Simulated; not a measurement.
# Timings for CH2BFS: r²SCAN, CCSD(T) and more

CH2BFS (SMILES FCB=S) has 6 atoms, and is taken here as neutral and with spin multiplicity 1. A run at the CCSD(T)/def2-TZVPP level (163 basis functions) finished in 25 s, on 2 threads of an Arm Neoverse V1. Every run below took under a minute.

Neighbour distances: B–S 1.59 Å, C–F 1.38 Å, B–C 1.56 Å, C–H 1.10 Å. Single points, computed with an electronic-structure code. Each one ran with 2 threads of an Arm Neoverse V1.
- r²SCAN-D4 (def2-SVP, 70 functions; no search from other starts): 1.0 s; energy −561.84261 hartree
- HF (STO-3G, 26 functions): 0.10 s; energy −554.15597 hartree

No ratio is drawn from the two times, since the runs differ in settings.

Another geometry was used too. Neighbour distances: B–S 1.61 Å, C–F 1.38 Å, B–C 1.55 Å, C–H 1.11 Å. Single point, computed with an electronic-structure code. Settings: def2-TZVPP (163 functions). CCSD(T) (8 frozen orbitals) took 25 s on 2 threads of an Arm Neoverse V1. Result: energy −561.50781 hartree, correlation energy −0.72965 hartree.

The CCSD(T)/def2-TZVPP run was launched with `dft run input.yaml --threads 2 --pin off --max-ram 4350MiB --events-out events.jsonl --progress --plain --runs-dir runs`.

Times are wall-clock times, each measured once on a host shared with other jobs, which makes it rough. The program was a development build of December 2026, and later builds may differ in speed. Unless noted, its times include a search for a lower state from other starts. The results hold for the settings shown, and need not be converged.
